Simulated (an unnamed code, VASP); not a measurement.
PbO at 6 levels of theory: results, times and hardware

The system is a crystal of composition PbO. A run at the G₀W₀@PBE level (2 atoms, 6×6×6 k mesh) took 17 s in the unnamed code, on one NVIDIA H100 GPU and 2 threads of an AMD EPYC 7R13 (Zen 3).

Cell: 2 atoms, space group Fm-3m, edges of 3.686 Å, angles of 60°, 17.71 Å³ per atom. Single points, computed with the unnamed code. Settings: no spin polarisation.

Method       Basis        k mesh  Gap (eV)  Pressure (GPa)  Wall time  Hardware                                            Notes
PBE          PAW, 420 eV  8×8×8   none      2.7             1.1 s      2 threads, Arm Neoverse V1                          also forces, stress, bands on a path and fields on a grid
r²SCAN       PAW, 500 eV  6×6×6   0.31      −0.2            1.2 s      4 threads, AMD EPYC 7R13 (Zen 3)                    also forces, stress and fields on a grid
HSE06        PAW, 420 eV  6×6×6   0.09      −0.3            54 s       2 threads, Arm Neoverse V1                          also forces, stress and bands on a path
G₀W₀@HSE06   PAW, 420 eV  6×6×6   0.45      –               88 s       1 × NVIDIA H100 + 2 threads, AMD EPYC 7R13 (Zen 3)  194 empty bands; screening to 180 eV; contour deformation
G₀W₀@PBE     PAW, 420 eV  6×6×6   0.57      –               17 s       1 × NVIDIA H100 + 2 threads, AMD EPYC 7R13 (Zen 3)  376 empty bands; screening to 260 eV; contour deformation
G₀W₀@r²SCAN  PAW, 500 eV  6×6×6   0.59      –               55 s       1 × NVIDIA H100 + 2 threads, AMD EPYC 7R13 (Zen 3)  194 empty bands; screening to 180 eV; contour deformation

No ratio to PBE is drawn for the higher levels, since the runs differ in hardware or settings. The 0.45 eV of G₀W₀@HSE06 is a quasiparticle gap; its starting point has 0.09 eV.

The cell is the same as above. Single points, run with VASP 6.6.1. Settings: no spin polarisation.

Method    Basis                        k mesh  Gap (eV)  Pressure (GPa)  Notes
PBE       PAW (O, Pb_d), 520 eV        6×6×6   0.55      2.5
r²SCAN    PAW (O, Pb_d), 520 eV        6×6×6   0.31      0.0
HSE06     PAW (O, Pb_d), 520 eV        4×4×4   0.15      −1.6            also fields on a grid
G₀W₀@PBE  PAW (O_GW, Pb_d_GW), 500 eV  6×6×6   0.77      –               91 bands; screening to 100 eV; PRECFOCK = Fast

From PBE to r²SCAN the gap goes from 0.55 to 0.31 eV. The 0.77 eV of G₀W₀@PBE is a quasiparticle gap; its starting point has 0.55 eV.

Starting cell: 2 atoms, space group Fm-3m, edges of 3.683 Å, angles of 60°, 17.66 Å³ per atom. Relaxation of cell and atoms, run with the unnamed code. Settings: plane waves to 500 eV with PAW; a 12×12×12 k mesh; no spin polarisation. r²SCAN took 18 s on 1 thread of a virtual AMD Turin (Zen 5). Result: relaxed volume 17.73 Å³/atom, gap 0.32 eV.

The r²SCAN (unnamed code, relaxation) run was launched with:
    dft run input.yaml --threads 1 --pin off --max-ram 3072MiB --backend cpu --events-out ev --progress --plain --runs-dir out

Each time is the wall time of a single run on a host shared with other jobs, which makes it rough. Other jobs may have used the GPU too. The times of the unnamed code are those of a development build of December 2026. Gaps are read on the k mesh, which can miss the band edges. The results hold for the settings shown, and need not be converged.
